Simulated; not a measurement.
# What PBE and PBE0 cost for Be10O10

Be10O10 has 20 atoms, and is taken here as neutral and with spin multiplicity 3, which need not be its ground state. A run at the PBE0-D4/def2-SVP level (230 basis functions) finished in 57 s, on 4 threads of an Arm Neoverse V1.

Neighbour distances: Be–O 1.55 to 1.63 Å, Be–Be 2.05 to 2.07 Å. Single points, run with an electronic-structure code. Settings: def2-SVP (230 functions); unrestricted; no search from other starts. Each run used 4 threads of an Arm Neoverse V1.
- PBE-D4 (started from an earlier run): 57 s; energy −899.07929 hartree
- PBE0-D4: 57 s; energy −899.07232 hartree

No ratio is drawn from the two times, since the runs differ in settings.

The PBE0-D4 run was launched with `dft run in.yaml --threads 4 --pin off --events-out ev --progress --plain --max-ram 6963MiB`.

Times are wall-clock times, each measured once on a shared host, where other jobs can slow it. The times of the program are those of a development build of December 2026. The results hold for the settings shown, and need not be converged.
